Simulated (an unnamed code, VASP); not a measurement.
# What r²SCAN cost for TiTe

The system is a crystal of composition TiTe. A relaxation of cell and atoms at the r²SCAN+U level (6 atoms, 6×6×6 k mesh) finished in 6.0 min in the unnamed code, on 1 thread of an Intel Xeon at 2.7 GHz.

Starting cell: 6 atoms, space group P-62m, edges of 6.052, 6.052 and 3.496 Å, angles of 90°, 90° and 120°, 18.48 Å³ per atom. Relaxation of cell and atoms, run with the unnamed code. Settings: plane waves to 500 eV with PAW; a 6×6×6 k mesh; no spin polarisation. r²SCAN+U (U = 4 eV on Ti) took 6.0 min on 1 thread of an Intel Xeon at 2.7 GHz. Result: relaxed volume 30.88 Å³/atom, gap 0.73 eV.

Another cell: 6 atoms, space group P-62m, edges of 7.383, 7.383 and 3.911 Å, angles of 90°, 90° and 120°, 30.78 Å³ per atom. Single point with forces and stress, run with VASP 6.6.1. Settings: plane waves to 500 eV with PAW (Te, Ti_sv); a 6×6×10 k mesh; no spin polarisation; PBE+U (U = 4 eV on Ti). Result: no gap, pressure −6.8 GPa, largest force 0.061 eV/Å.

The r²SCAN+U run was launched with `dft run input.yaml --threads 1 --pin off --max-ram 2560MiB --backend cpu --events-out ev --progress --plain --runs-dir out`.

Times are wall-clock times, each measured once on a shared host, where other jobs can slow it. The unnamed code was a development build of December 2026, and later builds may differ in speed. Gaps are read on the k mesh, which can miss the band edges. Results belong to these settings; their convergence is not shown here.
